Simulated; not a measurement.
# Timings for SnSi2HCl: PBE0, CCSD(T) and more

SnSi2HCl has 5 atoms, and is taken here as neutral and with spin multiplicity 1. A run at the CCSD(T)/def2-SVP level (85 basis functions) took 2.4 s, on 1 thread of an AMD EPYC 9R45 (Zen 5). Every run below took under ten seconds.

Neighbour distances include: Sn–Si 2.67 to 2.69 Å, Si–Cl 2.08 Å, Si–Si 2.22 Å, Sn–H 2.11 Å. Single points, run with an electronic-structure code. Settings: core potential. Each one ran with 1 thread of an AMD EPYC 9R45 (Zen 5).

| Method | Basis | Energy (hartree) | Correlation energy (hartree) | HOMO–LUMO gap (eV) | Dipole (D) | Wall time | Notes |
| --- | --- | --- | --- | --- | --- | --- | --- |
| PBE0 | def2-TZVPD (197 functions) | −1253.74347 | – | 3.60 | 2.26 | 5.4 s | also forces |
| MP2 | def2-TZVPP (190 functions) | −1252.03997 | −0.72933 | – | – | 3.6 s | 19 frozen orbitals |
| CCSD(T) | def2-SVP (85 functions) | −1251.41149 | −0.47126 | – | – | 2.4 s | 19 frozen orbitals |

No ratio to PBE0/def2-TZVPD is drawn for MP2/def2-TZVPP or CCSD(T)/def2-SVP, since the runs differ in settings.

The CCSD(T)/def2-SVP run was launched with `dft run input.yaml --threads 1 --pin off --max-ram 2610MiB --events-out events.jsonl --progress --plain --runs-dir runs`.

Times are wall-clock times, each measured once on a host shared with other jobs, which makes it rough. The times of the program are those of a development build of December 2026. Unless noted, its times include a search for a lower state from other starts. Results belong to these settings; their convergence is not shown here.
